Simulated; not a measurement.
# How long does r²SCAN take for Si2N2H2?

Si2N2H2 (SMILES [Si]=NN=[SiH2]) has 6 atoms, and is taken here as neutral and with spin multiplicity 1. A run at the r²SCAN-D4/def2-SVP level (74 basis functions) finished in 1.4 s, on 1 thread of an Intel Xeon at 2.7 GHz. Every run below took under ten seconds.

Neighbour distances: Si–N 1.59 to 1.62 Å, N–N 1.32 Å, Si–H 1.45 to 1.47 Å. Single points, run with an electronic-structure code. Hardware for each run: 1 thread of an Intel Xeon at 2.7 GHz.

| Method | Basis | Energy (hartree) | HOMO–LUMO gap (eV) | Wall time | Notes |
| --- | --- | --- | --- | --- | --- |
| r²SCAN-D4 | def2-SVP (74 functions) | −689.21961 | 2.34 | 1.4 s | no search from other starts |
| HF | STO-3G (30 functions) | −679.68704 | – | 0.18 s |  |

No ratio is drawn from the two times, since the runs differ in settings.

The r²SCAN-D4/def2-SVP run was launched with `dft run input.yaml --threads 1 --pin off --max-ram 2610MiB --events-out events.jsonl --progress --plain --runs-dir runs`.

Each time is the wall time of a single run on a shared host, where other jobs can slow it. The program was a development build of December 2026, and later builds may differ in speed. Unless noted, its times include a search for a lower state from other starts. Results belong to these settings; their convergence is not shown here.
